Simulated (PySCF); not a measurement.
How long does B3LYP take for C2H9ClO3Si2?

C2H9ClO3Si2 (SMILES CO[SiH](C)O[SiH](O)Cl) has 17 atoms, and is taken here as neutral and with spin multiplicity 1. An NMR calculation at the B3LYP/def2-SVP level (169 basis functions) took 17 s in PySCF, on 1 thread of an Arm Neoverse V2. Every run below took under a minute.

Neighbour distances include: Si–Cl 1.99 Å, Si–O 1.61 to 1.64 Å, Si–C 1.88 Å, C–O 1.40 Å. NMR calculation, computed with PySCF 2.14.0 (with in-house routines). Settings: 6-31G* (142 functions); density fitting. PBE0 took 15 s on 1 thread of an Arm Neoverse V2. Result: mean C shielding 170.9 ppm, mean H shielding 29.65 ppm, HOMO–LUMO gap 9.60 eV.

Another geometry was used too. Neighbour distances include: Si–Cl 2.02 Å, Si–O 1.60 to 1.65 Å, Si–C 1.92 Å, C–O 1.40 Å. NMR calculation, computed with PySCF 2.14.0 (with in-house routines). Settings: def2-SVP (169 functions); density fitting. B3LYP took 17 s on 1 thread of an Arm Neoverse V2. Result: mean C shielding 163.7 ppm, mean H shielding 28.87 ppm, HOMO–LUMO gap 8.45 eV.

Times are wall-clock times, each measured once on a shared host, where other jobs can slow it. The results hold for the settings shown, and need not be converged.
